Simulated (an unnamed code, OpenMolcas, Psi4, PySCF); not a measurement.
# AsF3 at 17 levels of theory: results, times and hardware

AsF3 (SMILES F[As](F)F) has 4 atoms, and is taken here as neutral and with spin multiplicity 3, which need not be its ground state. A run at the full CI/STO-3G level (33 basis functions) took 21 s in the unnamed code, on 1 thread of an Arm Neoverse V2.

Neighbour distances: As–F 1.72 Å. Single points, run with the unnamed code. Settings: unrestricted. Hardware for each run: 1 thread of an Arm Neoverse V2.

| Method | Basis | Energy (hartree) | Correlation energy (hartree) | Wall time | Notes |
| --- | --- | --- | --- | --- | --- |
| PBE | cc-pVDZ (69 functions) | −2534.61631 | – | 41 s |  |
| revPBE | cc-pVDZ (69 functions) | −2534.94903 | – | 32 s |  |
| r²SCAN | cc-pVDZ (69 functions) | −2535.09752 | – | 1.7 min |  |
| HF | cc-pVDZ (69 functions) | −2532.33536 | – | 8.7 s |  |
| BHLYP | cc-pVDZ (69 functions) | −2535.08717 | – | 93 s |  |
| HSE06 | cc-pVDZ (69 functions) | −2534.66044 | – | 45 s |  |
| PBE0 | cc-pVDZ (69 functions) | −2534.66918 | – | 43 s |  |
| PBE-QIDH | cc-pVDZ (69 functions) | −2534.18987 | – | 37 s | 12 frozen orbitals |
| MP2 | cc-pVDZ (69 functions) | −2533.00615 | −0.67079 | 10 s | 12 frozen orbitals |
| RPA@PBE | cc-pVDZ (69 functions) | −2533.27853 | −1.01584 | 48 s | 12 frozen orbitals |
| CCSD(T) | cc-pVDZ (69 functions) | −2533.02765 | −0.69228 | 48 s | 12 frozen orbitals |
| CCSDT | STO-3G (33 functions) | −2503.23544 | −0.10678 | 8.7 s | 12 frozen orbitals |
| CCSDT(Q) | STO-3G (33 functions) | −2503.23631 | −0.10765 | 11 s | 12 frozen orbitals |
| full CI | STO-3G (33 functions) | −2503.23620 | – | 21 s | 12 frozen orbitals |

No ratio to PBE/cc-pVDZ is drawn for the higher levels, because of different settings or searches for a lower state. MP2/cc-pVDZ gives 97 % of the correlation energy of CCSD(T)/cc-pVDZ. The T1 diagnostic reaches 0.045, so coupled cluster is less dependable here than usual.

The geometry is the same as above. Single points, computed with Psi4 1.11. Settings: cc-pVDZ (69 functions); unrestricted. Each one ran with 1 thread of an Intel Xeon at 2.5 GHz (Skylake/Cascade Lake).

| Method | Energy (hartree) | Correlation energy (hartree) | Dipole (D) | Notes |
| --- | --- | --- | --- | --- |
| revPBE | −2534.94903 | – | 1.75 |  |
| r²SCAN | −2535.09714 | – | 2.06 | also forces |
| HF | −2532.33531 | – | 3.39 |  |
| PBE0 | −2534.66900 | – | 2.22 |  |
| B2PLYP | −2534.59210 | – | – | 12 frozen orbitals; density fitting for correlation |
| MP2 | −2533.00617 | −0.67086 | – | 12 frozen orbitals |
| MP3 | −2532.99772 | −0.66241 | – | 12 frozen orbitals |
| CCSD(T) | −2533.02765 | −0.69234 | – | 12 frozen orbitals |

MP2 gives 97 % of the correlation energy of CCSD(T).

The geometry is the same as above. Single points, run with PySCF 2.14.0. Settings: cc-pVDZ (69 functions); unrestricted. Each one ran with 1 thread of an Intel Xeon Platinum 8488C (Sapphire Rapids).

| Method | Energy (hartree) | Correlation energy (hartree) | Dipole (D) | Notes |
| --- | --- | --- | --- | --- |
| PBE | −2534.61630 | – | 1.72 |  |
| r²SCAN | −2535.09723 | – | 2.06 |  |
| B3LYP | −2535.25508 | – | 2.09 |  |
| B2PLYP | −2534.59205 | – | – | 12 frozen orbitals |
| CCSD(T) | −2533.02765 | −0.69234 | – | 12 frozen orbitals |

The geometry is the same as above. Single points, computed with OpenMolcas 26.06. Settings: cc-pVDZ (69 functions). Each one ran with 1 thread of an Arm Neoverse V2.

| Method | Energy (hartree) | Dipole (D) | Notes |
| --- | --- | --- | --- |
| PBE | −2534.61610 | 1.72 | unrestricted |
| r²SCAN | −2535.09754 | 2.06 | unrestricted |
| HF | −2532.33531 | 3.39 | unrestricted |
| B3LYP | −2535.25508 | 2.09 | unrestricted |
| CCSD(T) | −2533.02760 | – | 12 frozen orbitals; restricted open-shell |

The full CI/STO-3G run was launched with `dft run in.yaml --threads 1 --pin off --max-ram 3480MiB --events-out events.jsonl --progress --plain --runs-dir runs`.

Times are wall-clock times, each measured once on a shared host, where other jobs can slow it. The unnamed code was a development build of December 2026, and later builds may differ in speed. Unless noted, its times include a search for a lower state from other starts. Results belong to these settings; their convergence is not shown here.
